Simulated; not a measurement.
# Timings for CH7SbSi: HF and r²SCAN

CH7SbSi has 10 atoms, and is taken here with a charge of +1 and with spin multiplicity 2. A run at the r²SCAN-D4/def2-SVP level (93 basis functions) took 6.3 s, on 2 threads of an Intel Xeon at 2.7 GHz.

Neighbour distances: Si–Sb 2.76 Å, Si–C 1.89 Å, Si–H 1.47 Å, C–H 1.09 Å. No bond of normal length joins CH5SbSi, H and H, which come within 0.80 Å. Single points, computed with an electronic-structure code. Settings: unrestricted. Hardware for each run: 2 threads of an Intel Xeon at 2.7 GHz.

| Method | Basis | Energy (hartree) | Wall time | Notes |
| --- | --- | --- | --- | --- |
| r²SCAN-D4 | def2-SVP (93 functions) | −571.62081 | 6.3 s | no search from other starts; core potential |
| HF | STO-3G (48 functions) | −6578.21726 | 6.9 s |  |

No cost ratio is given, since the runs differ in settings. ⟨S²⟩ of the unrestricted determinant reaches 1.22, against 0.75 for a pure spin state.

The r²SCAN-D4/def2-SVP run was launched with `dft run input.yaml --threads 2 --pin off --max-ram 4350MiB --events-out events.jsonl --progress --plain --runs-dir runs`.

Times are wall-clock times, each measured once on a shared host, where other jobs can slow it. The times of the program are those of a development build of December 2026. Unless noted, its times include a search for a lower state from other starts. Results belong to these settings; their convergence is not shown here.
